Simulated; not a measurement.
# The cost of calculations on C24H8ClCrN8

C24H8ClCrN8 has 42 atoms, and is taken here with a charge of +1 and with spin multiplicity 5, which need not be its ground state. A run at the B3LYP-D4/def2-SVP level (537 basis functions) took 10 s, on one NVIDIA H100 GPU and 2 threads of an AMD EPYC 7R13 (Zen 3), building on an earlier run.

Neighbour distances include: Cr–Cl 2.18 Å, Cr–N 2.04 Å, C–N 1.17 to 1.38 Å, C–C 1.37 to 1.44 Å. Single points, computed with an electronic-structure code. Settings: def2-SVP (537 functions); unrestricted; no search from other starts; density fitting. Hardware for each run: one NVIDIA H100 GPU and 2 threads of an AMD EPYC 7R13 (Zen 3).

| Method | Energy (hartree) | Wall time | Notes |
| --- | --- | --- | --- |
| BLYP-D4 | −2860.42188 | 12 s | started from an earlier run |
| PBE-D4 | −2858.71215 | 12 s | started from an earlier run |
| r²SCAN-D4 | −2859.85999 | 9.5 s | started from an earlier run |
| HF | −2850.44694 | 16 s | started from an earlier run |
| B3LYP-D4 | −2860.75394 | 10 s | started from an earlier run |
| PBE0-D4 | −2858.75742 | 10 s |  |

No ratio to PBE-D4 is drawn for r²SCAN-D4, B3LYP-D4 or PBE0-D4, because of different settings or a start from an earlier run. ⟨S²⟩ of the unrestricted determinant reaches 9.70, against 6.00 for a pure spin state.

The B3LYP-D4 run was launched with `dft run in.yaml --threads 2 --pin off --events-out ev --progress --plain --max-ram 20480MiB --backend cuda --devices 0, --max-vram 18GiB`.

Each time is the wall time of a single run on a host shared with other jobs, which makes it rough. Other jobs may have used the GPU too. The times of the program are those of a development build of December 2026. The results hold for the settings shown, and need not be converged.
